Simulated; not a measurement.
# How long does CCSD(T) take for SiN2H5OF?

SiN2H5OF (SMILES N[Si-]([NH3+])(=O)F) has 10 atoms, and is taken here as neutral and with spin multiplicity 1. A run at the CCSD(T)/def2-SVP level (99 basis functions) finished in 8.7 s, on 1 thread of an Intel Xeon 6975P-C (Granite Rapids). Every run below took under ten seconds.

Neighbour distances: Si–F 1.62 Å, Si–O 1.53 Å, Si–N 1.73 to 1.99 Å, N–H 1.01 to 1.02 Å. Single points, computed with an electronic-structure code. Each run used 1 thread of an Intel Xeon 6975P-C (Granite Rapids).
- PBE0 (def2-TZVPD, 242 functions; also forces): 8.4 s; energy −576.94941 hartree, HOMO–LUMO gap 6.35 eV, dipole 6.53 D
- MP2 (def2-TZVPP, 236 functions; 9 frozen orbitals): 5.7 s; energy −576.39408 hartree, correlation energy −1.04792 hartree
- CCSD(T) (def2-SVP, 99 functions; 9 frozen orbitals): 8.7 s; energy −575.72732 hartree, correlation energy −0.86402 hartree

No ratio to PBE0/def2-TZVPD is drawn for MP2/def2-TZVPP or CCSD(T)/def2-SVP, since the runs differ in settings.

Another geometry was used too. Neighbour distances: Si–F 1.62 Å, Si–O 1.51 Å, Si–N 1.72 to 1.99 Å, N–H 1.01 Å. Single point, computed with an electronic-structure code. Settings: def2-SVP (99 functions); no search from other starts. r²SCAN-D4 took 1.5 s on 1 thread of an Intel Xeon 6975P-C (Granite Rapids). Result: energy −576.73081 hartree, HOMO–LUMO gap 5.85 eV.

The CCSD(T)/def2-SVP run was launched with `dft run input.yaml --threads 1 --pin off --max-ram 2610MiB --events-out events.jsonl --progress --plain --runs-dir runs`.

Times are wall-clock times, each measured once on a shared host, where other jobs can slow it. The times of the program are those of a development build of December 2026. Unless noted, its times include a search for a lower state from other starts. The results hold for the settings shown, and need not be converged.
